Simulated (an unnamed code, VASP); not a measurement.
# How long does r²SCAN take for K3W?

The system is a crystal of composition K3W. A run at the r²SCAN-D4 level (4 atoms, 5×5×5 k mesh) finished in 2.3 min in VASP, with 1 MPI rank on an Intel Xeon 6975P-C (Granite Rapids).

Starting cell: 4 atoms, space group Fm-3m, edges of 5.695 Å, angles of 60°, 32.66 Å³ per atom. Relaxation of cell and atoms, run with the unnamed code. Further output: fields on a grid. Settings: plane waves to 420 eV with PAW; a 10×10×10 k mesh; no spin polarisation; PBE. Result: relaxed volume 39.97 Å³/atom, no gap.

Another cell: 4 atoms, space group Fm-3m, edges of 6.168 Å, angles of 60°, 41.49 Å³ per atom. Single point, computed with VASP 6.6.1. Settings: plane waves to 520 eV with PAW (K_sv, W_sv); a 5×5×5 k mesh; no spin polarisation. r²SCAN-D4 took 2.3 min with 1 MPI rank on an Intel Xeon 6975P-C (Granite Rapids). Result: no gap, pressure −0.8 GPa.

The time of r²SCAN-D4 includes a first step with PBE, which took 32 s.

Each step of the r²SCAN-D4 run was launched with `mpirun -np 1 vasp_std > vasp.out`.

Each time is the wall time of a single run on a host shared with other jobs, which makes it rough. Results belong to these settings; their convergence is not shown here.
